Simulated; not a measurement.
# C4H7BN2: results and run times by method

C4H7BN2 (SMILES Bc1ccn(C)n1) has 14 atoms, and is taken here as neutral and with spin multiplicity 1. A run at the r²SCAN-D4/def2-SVP level (133 basis functions) finished in 3.3 s, on 2 threads of an Arm Neoverse V2.

Neighbour distances include: N–N 1.31 Å, C–N 1.34 to 1.43 Å, C–C 1.37 to 1.42 Å, B–C 1.53 Å. Single points, run with an electronic-structure code. Each one ran with 2 threads of an Arm Neoverse V2.

| Method | Basis | Energy (hartree) | HOMO–LUMO gap (eV) | Wall time | Notes |
| --- | --- | --- | --- | --- | --- |
| r²SCAN-D4 | def2-SVP (133 functions) | −290.56603 | 4.44 | 3.3 s | no search from other starts |
| HF | STO-3G (42 functions) | −285.51082 | – | 0.24 s |  |

No cost ratio is given, since the runs differ in settings.

The r²SCAN-D4/def2-SVP run was launched with `dft run input.yaml --threads 2 --pin off --max-ram 5220MiB --events-out events.jsonl --progress --plain --runs-dir runs`.

Times are wall-clock times, each measured once on a host shared with other jobs, which makes it rough. The times of the program are those of a development build of December 2026. Unless noted, its times include a search for a lower state from other starts. Results belong to these settings; their convergence is not shown here.
